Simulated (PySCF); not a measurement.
# The cost of calculations on VNHClF2

VNHClF2 (SMILES [NH]=[V]([F])([F])[Cl]) has 6 atoms, and is taken here as neutral and with spin multiplicity 1. A run at the MP2/def2-SVP level (96 basis functions) needed 22 s in PySCF, on 1 thread of an Intel Xeon at 2.7 GHz. Every run below took under five minutes.

Neighbour distances: V–Cl 2.14 Å, V–F 1.72 Å, V–N 1.59 Å, N–H 1.01 Å. Single points with forces, computed with PySCF 2.14.0. Hardware for each run: 1 thread of an Intel Xeon at 2.7 GHz.

| Method | Basis | Energy (hartree) | Correlation energy (hartree) | HOMO–LUMO gap (eV) | Dipole (D) | Wall time | Notes |
| --- | --- | --- | --- | --- | --- | --- | --- |
| PBE | def2-TZVP (181 functions) | −1658.92208 | – | 3.30 | 2.17 | 3.0 min |  |
| HF | def2-SVP (96 functions) | −1655.81100 | – | 12.47 | 3.51 | 17 s |  |
| B3LYP | 6-31G* (105 functions) | −1659.34873 | – | 5.16 | 2.43 | 75 s | Cartesian functions |
| PBE0 | aug-cc-pVDZ (164 functions) | −1658.85431 | – | 5.54 | 2.48 | 2.8 min |  |
| TPSSh | def2-TZVP (181 functions) | −1659.58063 | – | 4.30 | 2.32 | 3.2 min |  |
| MP2 | def2-SVP (96 functions) | −1656.99223 | −1.18123 | – | – | 22 s | 13 frozen orbitals |

On like hardware and at like settings, TPSSh/def2-TZVP took about 1.1 times as long as PBE/def2-TZVP. No ratio to PBE/def2-TZVP is drawn for B3LYP/6-31G*, PBE0/aug-cc-pVDZ or MP2/def2-SVP, since the runs differ in settings.

The MP2/def2-SVP run was launched with `OMP_NUM_THREADS=1 python calc.py`.

Times are wall-clock times, each measured once on a host shared with other jobs, which makes it rough. The results hold for the settings shown, and need not be converged.
